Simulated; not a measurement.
# C4H5NS at 2 levels of theory: results, times and hardware

C4H5NS (SMILES Cc1cscn1) has 11 atoms, and is taken here as neutral and with spin multiplicity 3, which need not be its ground state. A run at the B3LYP-D4/def2-TZVP level (222 basis functions) needed 6.7 s, on 4 threads of an Intel Xeon Platinum 8488C (Sapphire Rapids).

Neighbour distances: C–S 1.72 to 1.73 Å, C–N 1.30 to 1.38 Å, C–C 1.36 to 1.49 Å, C–H 1.08 to 1.09 Å. Single point with forces, computed with an electronic-structure code. Settings: def2-TZVP (222 functions); unrestricted. B3LYP-D4 took 6.7 s on 4 threads of an Intel Xeon Platinum 8488C (Sapphire Rapids). Result: energy −608.35942 hartree, dipole 1.77 D.

Another geometry was used too. Neighbour distances: C–S 1.72 to 1.74 Å, C–N 1.28 to 1.36 Å, C–C 1.36 to 1.49 Å, C–H 1.07 to 1.09 Å. Single point, computed with an electronic-structure code. Settings: def2-SVP (113 functions); unrestricted; no search from other starts. r²SCAN-D4 took 3.9 s on 2 threads of an Intel Xeon Platinum 8375C (Ice Lake). Result: energy −607.80794 hartree.

The B3LYP-D4/def2-TZVP run was launched with `dft run input.yaml --threads 4 --pin off --max-ram 11264MiB --backend cpu --events-out ev --progress --plain --runs-dir out`.

Times are wall-clock times, each measured once on a shared host, where other jobs can slow it. The times of the program are those of a development build of December 2026. Unless noted, its times include a search for a lower state from other starts. The results hold for the settings shown, and need not be converged.
